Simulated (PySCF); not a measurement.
# What PBE and PBE0 cost for C2H3O2

C2H3O2 (SMILES O=CC=[OH+]) has 7 atoms, and is taken here with a charge of +1 and with spin multiplicity 1. A run at the PBE0-D3(BJ)/aug-cc-pVTZ level (253 basis functions) finished in 8.6 s in PySCF, on 1 thread of an Arm Neoverse V1.

Neighbour distances: C–O 1.19 to 1.25 Å, C–C 1.52 Å, O–H 0.99 Å, C–H 1.10 to 1.12 Å. Single points, computed with PySCF 2.14.0 (with in-house routines). Settings: density fitting. Each run used 1 thread of an Arm Neoverse V1.

| Method | Basis | Energy (hartree) | HOMO–LUMO gap (eV) | Wall time |
| --- | --- | --- | --- | --- |
| LDA | def2-TZVP (142 functions) | −226.40265 | 1.11 | 6.1 s |
| PBE-D3(BJ) | def2-TZVP (142 functions) | −227.94025 | 1.25 | 6.9 s |
| r²SCAN-D3(BJ) | def2-TZVP (142 functions) | −228.06733 | 1.76 | 13 s |
| BHandHLYP | def2-TZVP (142 functions) | −228.06397 | 7.06 | 2.8 s |
| HSE06 | def2-TZVP (142 functions) | −227.95387 | 3.29 | 7.1 s |
| PBE0-D3(BJ) | def2-TZVP (142 functions) | −227.93609 | 4.08 | 3.1 s |
| PBE0-D3(BJ) | aug-cc-pVTZ (253 functions) | −227.93084 | 4.08 | 8.6 s |

With matching settings and hardware, PBE0-D3(BJ)/def2-TZVP took about 0.45 times as long as PBE-D3(BJ)/def2-TZVP. A ratio under one can come from fewer iterations or a quieter host. No ratio to PBE-D3(BJ)/def2-TZVP is drawn for r²SCAN-D3(BJ)/def2-TZVP, BHandHLYP/def2-TZVP or PBE0-D3(BJ)/aug-cc-pVTZ, because of different settings or a very short run.

Times are wall-clock times, each measured once on a host shared with other jobs, which makes it rough. Results belong to these settings; their convergence is not shown here.
